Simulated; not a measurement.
# The cost of calculations on BaH2OCl2

The system is a periodic cell of composition BaH2OCl2. A run at the r²SCAN level (24 atoms, 2×5×3 k mesh) finished in 1.7 min, on 1 thread of an Arm Neoverse V2. Every run below took under five minutes.

Cell: 24 atoms, space group Pnma, edges of 11.137, 4.651 and 9.093 Å, angles of 90°, 19.63 Å³ per atom. Single points with forces and stress, computed with an electronic-structure code. Settings: no spin polarisation.

| Method | Basis | k mesh | Gap (eV) | Pressure (GPa) | Largest force (eV/Å) | Wall time | Hardware | Notes |
| --- | --- | --- | --- | --- | --- | --- | --- | --- |
| PBE | PAW, 420 eV | 2×5×3 | 5.06 | −0.3 | 0.255 | 46 s | 1 thread, Arm Neoverse V2 | also populations and field gradients |
| PBEsol | PAW, 420 eV | 2×4×2 | 4.88 | −2.1 | 0.377 | 5.5 s | 8 threads, Intel Xeon Platinum 8375C (Ice Lake) |  |
| r²SCAN | PAW, 500 eV | 2×5×3 | 5.72 | −1.5 | 0.641 | 1.7 min | 1 thread, Arm Neoverse V2 | also populations and field gradients |

No ratio to PBE is drawn for r²SCAN, since the runs differ in settings.

The r²SCAN run was launched with `dft run input.yaml --threads 1 --pin off --max-ram 2560MiB --backend cpu --events-out ev --progress --plain --runs-dir out`.

Times are wall-clock times, each measured once on a host shared with other jobs, which makes it rough. The times of the program are those of a development build of December 2026. Gaps are read on the k mesh, which can miss the band edges. Results belong to these settings; their convergence is not shown here.
